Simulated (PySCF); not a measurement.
# Timings for C2H5BrSi2: HCTH407, PBE0 and more

C2H5BrSi2 (SMILES [SiH3]C#C[SiH2]Br) has 10 atoms, and is taken here as neutral and with spin multiplicity 1. An NMR calculation at the PBE0/pcSseg-1 level (148 basis functions) needed 14 s in PySCF, on 1 thread of an Arm Neoverse V1. Every run below took under a minute.

Neighbour distances: Si–Br 2.23 Å, Si–C 1.84 to 1.85 Å, C–C 1.21 Å, Si–H 1.46 to 1.47 Å. NMR calculations, computed with PySCF 2.14.0 (with in-house routines). Settings: density fitting. Hardware for each run: 1 thread of an Arm Neoverse V1.

| Method | Basis | Mean C shielding (ppm) | Mean H shielding (ppm) | HOMO–LUMO gap (eV) | Wall time | Notes |
| --- | --- | --- | --- | --- | --- | --- |
| HCTH407 | 6-311G** (162 functions) | 79.6 | 27.21 | 5.00 | 19 s |  |
| KT3 | aug-pcSseg-1 (213 functions) | 79.0 | 27.01 | 4.98 | 33 s |  |
| PBE0 | pcSseg-1 (148 functions) | 70.5 | 26.99 | 7.04 | 14 s | also field gradients |

No ratio to HCTH407/6-311G** is drawn for PBE0/pcSseg-1, since the runs differ in settings.

Each time is the wall time of a single run on a host shared with other jobs, which makes it rough. The results hold for the settings shown, and need not be converged.
